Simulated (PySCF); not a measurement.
# How long does PBE0 take for C3H7FOSSi?

C3H7FOSSi (SMILES C=CO[SiH](F)SC) has 14 atoms, and is taken here as neutral and with spin multiplicity 1. An NMR calculation at the PBE0/pcSseg-1 level (168 basis functions) finished in 19 s in PySCF, on 1 thread of an Intel Xeon Platinum 8488C (Sapphire Rapids).

Neighbour distances include: Si–S 2.13 Å, Si–F 1.60 Å, Si–O 1.61 Å, C–S 1.82 Å. NMR calculation, computed with PySCF 2.14.0 (with in-house routines). Settings: pcSseg-1 (168 functions); density fitting. OLYP took 39 s on 1 thread of an Arm Neoverse N1. Result: mean C shielding 99.5 ppm, mean H shielding 27.82 ppm, HOMO–LUMO gap 5.13 eV.

Another geometry was used too. Neighbour distances include: Si–S 2.10 Å, Si–F 1.61 Å, Si–O 1.58 Å, C–S 1.83 Å. The geometry need not be a minimum. NMR calculation, computed with PySCF 2.14.0 (with in-house routines). Settings: pcSseg-1 (168 functions); density fitting. PBE0 took 19 s on 1 thread of an Intel Xeon Platinum 8488C (Sapphire Rapids). Result: mean C shielding 99.1 ppm, mean H shielding 27.79 ppm, HOMO–LUMO gap 7.21 eV.

Times are wall-clock times, each measured once on a shared host, where other jobs can slow it. Results belong to these settings; their convergence is not shown here.
